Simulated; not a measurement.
# The cost of calculations on C2H10Ge

C2H10Ge has 13 atoms, and is taken here as neutral and with spin multiplicity 1. A run at the CCSD(T)/def2-TZVPP level (250 basis functions) finished in 90 s, on 8 threads of an Arm Neoverse V1. Every run below took under five minutes.

Neighbour distances include: Ge–C 1.96 Å, C–C 1.52 Å, Ge–H 1.54 Å, C–H 1.09 Å. No bond of normal length joins C2H8Ge and H2, which come within 2.87 Å. The geometry need not be a minimum. Single points, computed with an electronic-structure code. Hardware for each run: 8 threads of an Arm Neoverse V1.

| Method | Basis | Energy (hartree) | Correlation energy (hartree) | HOMO–LUMO gap (eV) | Wall time | Notes |
| --- | --- | --- | --- | --- | --- | --- |
| BLYP-D4 | def2-TZVPP (250 functions) | −2159.22890 | – | – | 1.1 s |  |
| PBE-D4 | def2-TZVPP (250 functions) | −2158.78139 | – | – | 1.1 s |  |
| B97M-V | def2-TZVPP (250 functions) | −2158.84077 | – | – | 5.0 s |  |
| r²SCAN-D4 | def2-TZVPP (250 functions) | −2159.16019 | – | – | 2.3 s |  |
| HF | STO-3G (38 functions) | −2132.35622 | – | – | 0.10 s |  |
| B3LYP-D4 | def2-TZVPP (250 functions) | −2159.29948 | – | – | 1.3 s |  |
| PBE0-D4 | def2-TZVPP (250 functions) | −2158.85929 | – | 9.13 | 1.5 s |  |
| ωB97M-V | def2-TZVPP (250 functions) | −2159.03048 | – | – | 4.7 s |  |
| B2PLYP | def2-TZVPP (250 functions) | −2158.76734 | – | – | 2.7 s | 11 frozen orbitals |
| MP2 | def2-QZVPP (503 functions) | −2157.91103 | −0.94979 | – | 20 s | 11 frozen orbitals |
| RPA@PBE | def2-TZVPP (250 functions) | −2158.00975 | −1.14323 | – | 2.8 s | 11 frozen orbitals |
| CCSD(T) | def2-TZVPP (250 functions) | −2157.64735 | −0.73274 | – | 90 s | 11 frozen orbitals |

On like hardware and at like settings, B2PLYP/def2-TZVPP took about 2.5 times as long as PBE-D4/def2-TZVPP, RPA@PBE/def2-TZVPP about 2.6 times and CCSD(T)/def2-TZVPP about 82 times. No ratio to PBE-D4/def2-TZVPP is drawn for MP2/def2-QZVPP, since the runs differ in settings.

The CCSD(T)/def2-TZVPP run was launched with `dft run in.yaml --threads 8 --pin off --events-out ev --progress --plain --max-ram 19148MiB`.

Each time is the wall time of a single run on a shared host, where other jobs can slow it. The times of the program are those of a development build of December 2026. Unless noted, its times include a search for a lower state from other starts. Results belong to these settings; their convergence is not shown here.
